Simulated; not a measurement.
# What PBE and PBE0 cost for C11H12Ru

C11H12Ru has 24 atoms, and is taken here with a charge of +1 and with spin multiplicity 2. A run at the PBE0-D4/def2-TZVP level (453 basis functions) needed 3.4 s, on one NVIDIA H100 GPU and 2 threads of an AMD EPYC 7R13 (Zen 3), building on an earlier run.

Neighbour distances: Ru–C 2.19 to 2.57 Å, C–C 1.42 to 1.52 Å, C–H 1.10 to 1.13 Å. Single points, run with an electronic-structure code. Settings: def2-TZVP (453 functions); unrestricted; no search from other starts; density fitting; core potential; started from an earlier run. Each run used one NVIDIA H100 GPU and 2 threads of an AMD EPYC 7R13 (Zen 3).
- PBE-D4: 3.4 s; energy −520.75791 hartree
- PBE0-D4: 3.4 s; energy −520.75183 hartree

No ratio is drawn from the two times, because of a start from an earlier run.

The PBE0-D4 run was launched with `dft run in.yaml --threads 2 --pin off --events-out ev --progress --plain --max-ram 22528MiB --backend cuda --devices 0, --max-vram 18GiB`.

Each time is the wall time of a single run on a shared host, where other jobs can slow it. Other jobs may have used the GPU too. The times of the program are those of a development build of December 2026. The results hold for the settings shown, and need not be converged.
